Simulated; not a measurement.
# Timings for Ge5SiH14: PBE, MP2 and more

Ge5SiH14 has 20 atoms, and is taken here as neutral and with spin multiplicity 1. A run at the MP2/def2-SVP level (248 basis functions) finished in 16 s, on 4 threads of an Arm Neoverse V1, building on an earlier run.

Neighbour distances: Ge–Ge 2.44 Å, Ge–Si 2.40 Å, Ge–H 1.55 to 1.56 Å, Si–H 1.51 Å. Single points, run with an electronic-structure code. Settings: no search from other starts. Hardware for each run: 4 threads of an Arm Neoverse V1.

| Method | Basis | Energy (hartree) | Correlation energy (hartree) | HOMO–LUMO gap (eV) | Dipole (D) | Wall time | Notes |
| --- | --- | --- | --- | --- | --- | --- | --- |
| PBE-D4 | def2-TZVP (361 functions) | −10681.22585 | – | 5.43 | – | 9.5 s | started from an earlier run |
| r²SCAN-D4 | def2-TZVP (361 functions) | −10682.89336 | – | 5.86 | – | 20 s | started from an earlier run |
| B3LYP-D3(BJ) | def2-TZVP (361 functions) | −10683.26883 | – | – | 0.15 | 23 s | density fitting; also forces |
| PBE0-D4 | def2-TZVP (361 functions) | −10681.54244 | – | 7.17 | – | 31 s | started from an earlier run |
| ωB97M-V | def2-TZVP (361 functions) | −10682.30732 | – | 10.76 | 0.13 | 74 s | started from an earlier run; also forces |
| PBE-QIDH | def2-TZVP (361 functions) | −10679.78501 | – | – | – | 41 s | 50 frozen orbitals; started from an earlier run |
| MP2 | def2-SVP (248 functions) | −10673.80643 | −1.28370 | – | – | 16 s | 50 frozen orbitals; started from an earlier run |

No ratio to PBE-D4/def2-TZVP is drawn for the higher levels, because of different settings or a start from an earlier run.

The MP2/def2-SVP run was launched with `dft run in.yaml --threads 4 --pin off --events-out ev --progress --plain --max-ram 6963MiB`.

Each time is the wall time of a single run on a host shared with other jobs, which makes it rough. The program was a development build of December 2026, and later builds may differ in speed. Results belong to these settings; their convergence is not shown here.
